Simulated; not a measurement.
# GdCuGa3: results and run times by method

The system is a crystal of composition GdCuGa3. A relaxation of cell and atoms at the r²SCAN level (5 atoms, 6×6×6 k mesh) took 54 s, on 8 threads of an AMD EPYC 7R43 (Zen 3).

Starting cell: 5 atoms, space group I4mm, edges of 6.038 Å, angles of 140°, 140° and 57.9°, 18.05 Å³ per atom. Relaxations of cell and atoms, run with an electronic-structure code. Further output: populations. Settings: a 6×6×6 k mesh; spin-polarised.

| Method | Basis | Relaxed volume (Å³/atom) | Gap (eV) | Net moment (μB) | Wall time | Hardware |
| --- | --- | --- | --- | --- | --- | --- |
| PBE | PAW, 420 eV | 18.39 | none | 7.02 | 36 s | 8 threads, Arm Neoverse V1 |
| PBEsol | PAW, 420 eV | 17.44 | none | 7.03 | 37 s | 8 threads, Arm Neoverse V1 |
| r²SCAN | PAW, 500 eV | 17.77 | none | 7.12 | 54 s | 8 threads, AMD EPYC 7R43 (Zen 3) |

No ratio to PBE is drawn for r²SCAN, since the runs differ in hardware and settings.

The r²SCAN run was launched with `dft run input.yaml --threads 8 --pin off --max-ram 14336MiB --backend cpu --events-out ev --progress --plain --runs-dir out`.

Times are wall-clock times, each measured once on a host shared with other jobs, which makes it rough. The times of the program are those of a development build of December 2026. With spin, its times can include a search for a lower state. Some runs may not have reached the lowest state. The results hold for the settings shown, and need not be converged.
